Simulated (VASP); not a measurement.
# The cost of calculations on GaSe3

The system is a crystal of composition GaSe3. A relaxation of cell and atoms at the r²SCAN level (4 atoms, 10×10×10 k mesh) took 20 min in VASP, with 1 MPI rank on an AMD EPYC (Zen 5).

Starting cell: 4 atoms, space group Pm-3m, edges of 4.949 Å, angles of 90°, 30.30 Å³ per atom. Relaxations of cell and atoms, run with VASP 6.6.1. Settings: a 10×10×10 k mesh; no spin polarisation.
- PBE (plane waves to 500 eV with PAW (Ga_d, Se)): 3.3 min with 1 MPI rank on an Intel Xeon (Emerald Rapids); relaxed volume 32.10 Å³/atom, no gap
- r²SCAN (plane waves to 550 eV with PAW (Ga_d, Se)): 20 min with 1 MPI rank on an AMD EPYC (Zen 5); relaxed volume 31.00 Å³/atom, no gap

No ratio is drawn from the two times, since the runs differ in hardware and settings. The time of r²SCAN includes a first relaxation with PBE, which took 5.4 min.

Each step of the r²SCAN run was launched with `mpirun -np 1 vasp_std > vasp.out`.

Each time is the wall time of a single run on a shared host, where other jobs can slow it. Results belong to these settings; their convergence is not shown here.
